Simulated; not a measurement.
# How long does CCSD(T) take for C6H7NS?

C6H7NS (SMILES CC=C1CC(=S)C=N1) has 15 atoms, and is taken here as neutral and with spin multiplicity 1. A run at the CCSD(T)/def2-SVP level (151 basis functions) needed 2.8 min, on 2 threads of an Intel Xeon at 2.5 GHz (Skylake/Cascade Lake).

Neighbour distances: C–S 1.63 Å, C–N 1.30 to 1.40 Å, C–C 1.35 to 1.52 Å, C–H 1.09 to 1.10 Å. Single points, computed with an electronic-structure code. Each run used 2 threads of an Intel Xeon at 2.5 GHz (Skylake/Cascade Lake).
- MP2 (def2-TZVPP, 357 functions; 12 frozen orbitals): 2.0 min; energy −684.65911 hartree, correlation energy −1.32945 hartree
- CCSD(T) (def2-SVP, 151 functions; 12 frozen orbitals): 2.8 min; energy −684.06887 hartree, correlation energy −1.19322 hartree

No cost ratio is given, since the runs differ in settings.

Another geometry was used too. Neighbour distances: C–S 1.63 Å, C–N 1.29 to 1.38 Å, C–C 1.34 to 1.51 Å, C–H 1.08 to 1.09 Å. Single point, computed with an electronic-structure code. Settings: def2-SVP (151 functions); no search from other starts. r²SCAN-D4 took 15 s on 2 threads of an Intel Xeon at 2.5 GHz (Skylake/Cascade Lake). Result: energy −685.22629 hartree, HOMO–LUMO gap 1.61 eV.

The CCSD(T)/def2-SVP run was launched with `dft run input.yaml --threads 2 --pin off --max-ram 5220MiB --events-out events.jsonl --progress --plain --runs-dir runs`.

Each time is the wall time of a single run on a host shared with other jobs, which makes it rough. The times of the program are those of a development build of December 2026. Unless noted, its times include a search for a lower state from other starts. The results hold for the settings shown, and need not be converged.
